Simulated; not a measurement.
# The cost of calculations on CuSbPH2

CuSbPH2 has 5 atoms, and is taken here with a charge of −1 and with spin multiplicity 1. A run at the CCSD(T)/def2-SVPD level (106 basis functions) needed 32 s, on 2 threads of an Arm Neoverse V1. Every run below took under a minute.

Neighbour distances include: Cu–Sb 2.58 Å, Sb–P 2.45 Å, Cu–P 2.31 Å, Cu–H 1.54 Å. Single points, computed with an electronic-structure code. Settings: core potential. Each run used 2 threads of an Arm Neoverse V1.

| Method | Basis | Energy (hartree) | Correlation energy (hartree) | HOMO–LUMO gap (eV) | Wall time | Notes |
| --- | --- | --- | --- | --- | --- | --- |
| PBE0 | def2-TZVPD (165 functions) | −2223.03629 | – | 1.69 | 8.7 s | also forces |
| MP2 | def2-TZVPPD (205 functions) | −2221.54050 | −1.43082 | – | 12 s | 14 frozen orbitals |
| CCSD(T) | def2-SVPD (106 functions) | −2220.47242 | −0.71321 | – | 32 s | 14 frozen orbitals |

No ratio to PBE0/def2-TZVPD is drawn for MP2/def2-TZVPPD or CCSD(T)/def2-SVPD, since the runs differ in settings.

Another geometry was used too. Neighbour distances include: Cu–Sb 2.37 Å, Sb–P 2.37 Å, Cu–P 2.23 Å, Cu–H 1.61 Å. Single point, computed with an electronic-structure code. Settings: def2-SVPD (106 functions); no search from other starts; core potential. r²SCAN-D4 took 3.9 s on 2 threads of an Arm Neoverse V1. Result: energy −2223.08164 hartree.

The CCSD(T)/def2-SVPD run was launched with `dft run input.yaml --threads 2 --pin off --max-ram 4350MiB --events-out events.jsonl --progress --plain --runs-dir runs`.

Each time is the wall time of a single run on a host shared with other jobs, which makes it rough. The program was a development build of December 2026, and later builds may differ in speed. Unless noted, its times include a search for a lower state from other starts. Results belong to these settings; their convergence is not shown here.
